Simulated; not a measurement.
# The cost of calculations on C5H9BCl2

C5H9BCl2 (SMILES ClB(Cl)C1CCCC1) has 17 atoms, and is taken here as neutral and with spin multiplicity 1. A run at the CCSD(T)/def2-SVP level (165 basis functions) took 64 s, on 4 threads of an Arm Neoverse V1. Every run below took under five minutes.

Neighbour distances: B–Cl 1.76 to 1.77 Å, C–C 1.54 to 1.55 Å, B–C 1.56 Å, C–H 1.10 to 1.11 Å. Single points, run with an electronic-structure code. Hardware for each run: 4 threads of an Arm Neoverse V1.
- MP2 (def2-TZVPP, 396 functions; 16 frozen orbitals): 16 s; energy −1139.78737 hartree, correlation energy −1.32913 hartree
- CCSD(T) (def2-SVP, 165 functions; 16 frozen orbitals): 64 s; energy −1139.08370 hartree, correlation energy −1.16955 hartree

No ratio is drawn from the two times, since the runs differ in settings.

Another geometry was used too. Neighbour distances: B–Cl 1.72 Å, C–C 1.53 to 1.54 Å, B–C 1.60 Å, C–H 1.09 to 1.10 Å. Single point, run with an electronic-structure code. Settings: def2-SVP (165 functions); no search from other starts. r²SCAN-D4 took 2.9 s on 4 threads of an Arm Neoverse V1. Result: energy −1140.65491 hartree.

The CCSD(T)/def2-SVP run was launched with `dft run input.yaml --threads 4 --pin off --max-ram 7830MiB --events-out events.jsonl --progress --plain --runs-dir runs`.

Each time is the wall time of a single run on a host shared with other jobs, which makes it rough. The times of the program are those of a development build of December 2026. Unless noted, its times include a search for a lower state from other starts. The results hold for the settings shown, and need not be converged.
